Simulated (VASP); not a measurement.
# NaMg2Sb2 at 2 levels of theory: results, times and hardware

The system is a crystal of composition NaMg2Sb2. A run at the r²SCAN level (5 atoms, 7×7×4 k mesh) took 7.1 min in VASP, with 1 MPI rank on an Intel Xeon 6975P-C (Granite Rapids).

Cell: 5 atoms, space group P-3m1, edges of 4.575, 4.575 and 7.526 Å, angles of 90°, 90° and 120°, 27.28 Å³ per atom. Single point with forces and stress, run with VASP 6.6.1. Settings: plane waves to 600 eV with PAW (Mg, Na_pv, Sb); a 7×7×4 k mesh; no spin polarisation. LDA took 1.7 min with 1 MPI rank on an Intel Xeon Platinum 8481C (Sapphire Rapids). Result: no gap, pressure 0.5 GPa, largest force 0.304 eV/Å.

Another cell: 5 atoms, space group P-3m1, edges of 4.549, 4.549 and 7.578 Å, angles of 90°, 90° and 120°, 27.16 Å³ per atom. Single point with forces and stress, run with VASP 6.6.1. Settings: plane waves to 520 eV with PAW (Mg, Na_pv, Sb); a 7×7×4 k mesh; no spin polarisation. r²SCAN took 7.1 min with 1 MPI rank on an Intel Xeon 6975P-C (Granite Rapids). Result: no gap, pressure 3.3 GPa, largest force 0.543 eV/Å.

The forces show that the atoms are well away from equilibrium. The time of r²SCAN includes a first step with PBE, which took 81 s.

Each step of the r²SCAN run was launched with `mpirun -np 1 vasp_std > vasp.out`.

Each time is the wall time of a single run on a shared host, where other jobs can slow it. The results hold for the settings shown, and need not be converged.
